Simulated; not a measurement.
# ZnGaSi2H3: results and run times by method

ZnGaSi2H3 has 7 atoms, and is taken here as neutral and with spin multiplicity 1. A run at the r²SCAN-D4/def2-SVP level (114 basis functions) finished in 1.6 s, on 2 threads of an Intel Xeon 6975P-C (Granite Rapids). Every run below took under ten seconds.

Neighbour distances: Zn–Ga 2.62 Å, Ga–Si 2.50 Å, Si–Si 2.37 Å, Si–H 1.52 to 1.59 Å. No bond of normal length joins ZnGaSi2H2 and H, which come within 2.03 Å. Single points, run with an electronic-structure code. Each run used 2 threads of an Intel Xeon 6975P-C (Granite Rapids).

| Method | Basis | Energy (hartree) | HOMO–LUMO gap (eV) | Wall time | Notes |
| --- | --- | --- | --- | --- | --- |
| r²SCAN-D4 | def2-SVP (114 functions) | −4284.09498 | 0.55 | 1.6 s | no search from other starts |
| HF | STO-3G (57 functions) | −4230.78489 | – | 2.9 s |  |

No cost ratio is given, since the runs differ in settings.

The r²SCAN-D4/def2-SVP run was launched with `dft run input.yaml --threads 2 --pin off --max-ram 4350MiB --events-out events.jsonl --progress --plain --runs-dir runs`.

Each time is the wall time of a single run on a shared host, where other jobs can slow it. The program was a development build of December 2026, and later builds may differ in speed. Unless noted, its times include a search for a lower state from other starts. The results hold for the settings shown, and need not be converged.
